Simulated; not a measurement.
# The cost of calculations on C4H6F2

C4H6F2 has 12 atoms, and is taken here with a charge of +1 and with spin multiplicity 2. A run at the LC-ωPBE/aug-pcseg-2 level (414 basis functions) needed 17 s, on 4 threads of an Arm Neoverse V1. Every run below took under a minute.

Neighbour distances: C–F 1.35 Å, C–C 1.33 to 1.48 Å, C–H 1.09 Å. Single points, computed with an electronic-structure code. Settings: unrestricted. Hardware for each run: 4 threads of an Arm Neoverse V1.
- LC-ωPBE (aug-pcseg-2, 414 functions): 17 s; energy −355.30375 hartree
- ωB97X (def2-SVPD, 174 functions; also forces): 12 s; energy −355.03369 hartree

No cost ratio is given, since the runs differ in settings.

The LC-ωPBE/aug-pcseg-2 run was launched with `dft run in.yaml --threads 4 --pin off --events-out ev --progress --plain --max-ram 10444MiB`.

Each time is the wall time of a single run on a shared host, where other jobs can slow it. The times of the program are those of a development build of December 2026. Unless noted, its times include a search for a lower state from other starts. The results hold for the settings shown, and need not be converged.
